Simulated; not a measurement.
# What PBE and PBE0 cost for C5H15NSn

C5H15NSn has 22 atoms, and is taken here with a charge of −1 and with spin multiplicity 2. A run at the PBE0-D4/def2-SVP level (185 basis functions) took 27 s, on 4 threads of an Intel Xeon at 2.5 GHz.

Neighbour distances include: Sn–N 2.05 Å, Sn–C 2.17 Å, C–N 1.45 to 1.46 Å, C–C 1.53 Å. Single points, run with an electronic-structure code. Settings: def2-SVP (185 functions); unrestricted; no search from other starts; core potential. Each run used 4 threads of an Intel Xeon at 2.5 GHz.

| Method | Energy (hartree) | Wall time | Notes |
| --- | --- | --- | --- |
| LDA | −465.61970 | 9.5 s | started from an earlier run |
| PBE-D4 | −467.97166 | 16 s | started from an earlier run |
| PBE0-D4 | −468.02565 | 27 s |  |

No ratio to PBE-D4 is drawn for PBE0-D4, since the runs differ in settings. The highest filled level lies above zero in at least one run, where the extra charge is then held only by the finite basis.

The PBE0-D4 run was launched with `dft run in.yaml --threads 4 --pin off --events-out ev --progress --plain --max-ram 4787MiB`.

Each time is the wall time of a single run on a shared host, where other jobs can slow it. The times of the program are those of a development build of December 2026. Results belong to these settings; their convergence is not shown here.
